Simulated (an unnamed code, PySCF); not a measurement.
# What PBE and RPA@PBE cost for C22H14

C22H14 (SMILES c1ccc2cc3cc4cc5ccccc5cc4cc3cc2c1) has 36 atoms, and is taken here as neutral and with spin multiplicity 1. A run at the RPA@PBE/def2-SVP level (378 basis functions) finished in 19 s in the unnamed code, on 8 threads of an Intel Xeon Platinum 8488C (Sapphire Rapids), building on an earlier run.

Neighbour distances: C–C 1.38 to 1.46 Å, C–H 1.10 Å. Single points, run with the unnamed code. Settings: no search from other starts. Each one ran with 8 threads of an Intel Xeon Platinum 8488C (Sapphire Rapids).

| Method | Basis | Energy (hartree) | Correlation energy (hartree) | HOMO–LUMO gap (eV) | Wall time | Notes |
| --- | --- | --- | --- | --- | --- | --- |
| BLYP-D4 | def2-SVP (378 functions) | −845.94428 | – | 1.14 | 4.7 s | started from an earlier run |
| PBE-D4 | def2-SVP (378 functions) | −845.18617 | – | 1.14 | 6.5 s | started from an earlier run; also forces |
| r²SCAN-D4 | def2-SVP (378 functions) | −845.72400 | – | 1.23 | 10 s | started from an earlier run; also forces |
| HF | 6-31G (226 functions) | −840.96479 | – | 6.30 | 3.9 s |  |
| B3LYP-D4 | 6-31G (226 functions) | −846.69426 | – | 2.18 | 4.8 s |  |
| PBE0-D4 | def2-SVP (378 functions) | −845.25216 | – | 2.37 | 13 s | started from an earlier run |
| MP2 | def2-SVP (378 functions) | −843.48975 | −2.84753 | – | 35 s | 22 frozen orbitals; started from an earlier run |
| RPA@PBE | def2-SVP (378 functions) | −844.86335 | −4.37113 | – | 19 s | 22 frozen orbitals; started from an earlier run |

At the same numerical settings on the same kind of machine, B3LYP-D4/6-31G took about 1.2 times as long as HF/6-31G. No ratio to HF/6-31G is drawn for PBE0-D4/def2-SVP, MP2/def2-SVP or RPA@PBE/def2-SVP, since the runs differ in settings.

Another geometry was used too. Neighbour distances: C–C 1.36 to 1.44 Å, C–H 1.08 Å. NMR calculations, computed with PySCF 2.14.0 (with in-house routines). Settings: density fitting. Each run used 1 thread of an Arm Neoverse V1.

| Method | Basis | Mean C shielding (ppm) | Mean H shielding (ppm) | HOMO–LUMO gap (eV) |
| --- | --- | --- | --- | --- |
| KT3 | pcSseg-1 (444 functions) | 62.9 | 23.49 | 1.18 |
| LC-ωPBE | MINI (124 functions) | 116.3 | 21.46 | 6.12 |

The RPA@PBE/def2-SVP run was launched with `dft run in.yaml --threads 8 --pin off --events-out ev --progress --plain --max-ram 19148MiB`.

Each time is the wall time of a single run on a shared host, where other jobs can slow it. The unnamed code was a development build of December 2026, and later builds may differ in speed. The results hold for the settings shown, and need not be converged.
